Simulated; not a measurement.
# CHLiOSe: results and run times by method

CHLiOSe has 5 atoms, and is taken here as neutral and with spin multiplicity 1. A run at the r²SCAN-D4/def2-SVP level (74 basis functions) took 2.0 s, on 2 threads of an Intel Xeon at 2.5 GHz (Skylake/Cascade Lake). Every run below took under ten seconds.

Neighbour distances include: C–Se 1.66 Å, Li–Se 2.83 Å, C–O 1.16 Å, Li–O 2.29 Å. Single points, computed with an electronic-structure code. Each run used 2 threads of an Intel Xeon at 2.5 GHz (Skylake/Cascade Lake).

| Method | Basis | Energy (hartree) | HOMO–LUMO gap (eV) | Wall time | Notes |
| --- | --- | --- | --- | --- | --- |
| r²SCAN-D4 | def2-SVP (74 functions) | −2522.50479 | 1.26 | 2.0 s | no search from other starts |
| HF | STO-3G (34 functions) | −2492.68905 | – | 0.39 s |  |

No ratio is drawn from the two times, since the runs differ in settings.

The r²SCAN-D4/def2-SVP run was launched with `dft run input.yaml --threads 2 --pin off --max-ram 4350MiB --events-out events.jsonl --progress --plain --runs-dir runs`.

Times are wall-clock times, each measured once on a host shared with other jobs, which makes it rough. The times of the program are those of a development build of December 2026. Unless noted, its times include a search for a lower state from other starts. Results belong to these settings; their convergence is not shown here.
